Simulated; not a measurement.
# The cost of calculations on C2H9AlAs

C2H9AlAs (SMILES C[AsH2+][CH2][AlH2]) has 13 atoms, and is taken here with a charge of +1 and with spin multiplicity 1. A run at the r²SCAN-D4/def2-SVP level (123 basis functions) needed 1.3 s, on 2 threads of an Intel Xeon Gold 6455B (Sapphire Rapids). Every run below took under ten seconds.

Neighbour distances include: C–As 1.93 to 1.94 Å, Al–C 2.06 Å, As–H 1.47 to 1.48 Å, Al–H 1.52 to 1.56 Å. Single points, computed with an electronic-structure code. Each one ran with 2 threads of an Intel Xeon Gold 6455B (Sapphire Rapids).

| Method | Basis | Energy (hartree) | Wall time | Notes |
| --- | --- | --- | --- | --- |
| r²SCAN-D4 | def2-SVP (123 functions) | −2559.15042 | 1.3 s | no search from other starts |
| HF | STO-3G (46 functions) | −2528.21143 | 0.20 s |  |

No cost ratio is given, since the runs differ in settings.

The r²SCAN-D4/def2-SVP run was launched with `dft run input.yaml --threads 2 --pin off --max-ram 4350MiB --events-out events.jsonl --progress --plain --runs-dir runs`.

Times are wall-clock times, each measured once on a host shared with other jobs, which makes it rough. The program was a development build of December 2026, and later builds may differ in speed. Unless noted, its times include a search for a lower state from other starts. Results belong to these settings; their convergence is not shown here.
